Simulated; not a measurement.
# How long does CCSD(T) take for C3H2FMg?

C3H2FMg (SMILES [F][Mg][c]1c[cH+]1) has 7 atoms, and is taken here with a charge of +1 and with spin multiplicity 1. A run at the CCSD(T)/def2-SVP level (84 basis functions) took 7.2 s, on 1 thread of an Arm Neoverse V2. Every run below took under ten seconds.

Neighbour distances: Mg–F 1.74 Å, Mg–C 2.15 Å, C–C 1.35 to 1.39 Å, C–H 1.09 Å. Single points, run with an electronic-structure code. Hardware for each run: 1 thread of an Arm Neoverse V2.
- PBE0 (def2-TZVPD, 204 functions; also forces): 9.3 s; energy −414.89562 hartree, HOMO–LUMO gap 6.33 eV
- MP2 (def2-TZVPP, 184 functions; 5 frozen orbitals): 3.9 s; energy −414.52248 hartree, correlation energy −0.86377 hartree
- CCSD(T) (def2-SVP, 84 functions; 5 frozen orbitals): 7.2 s; energy −413.94312 hartree, correlation energy −0.61118 hartree

No ratio to PBE0/def2-TZVPD is drawn for MP2/def2-TZVPP or CCSD(T)/def2-SVP, since the runs differ in settings.

Another geometry was used too. Neighbour distances: Mg–F 1.68 Å, Mg–C 2.10 Å, C–C 1.37 to 1.39 Å, C–H 1.07 Å. Single point, computed with an electronic-structure code. Settings: def2-SVP (84 functions); no search from other starts. r²SCAN-D4 took 1.9 s on 1 thread of an Arm Neoverse V2. Result: energy −414.77201 hartree.

The CCSD(T)/def2-SVP run was launched with `dft run input.yaml --threads 1 --pin off --max-ram 2610MiB --events-out events.jsonl --progress --plain --runs-dir runs`.

Times are wall-clock times, each measured once on a host shared with other jobs, which makes it rough. The times of the program are those of a development build of December 2026. Unless noted, its times include a search for a lower state from other starts. The results hold for the settings shown, and need not be converged.
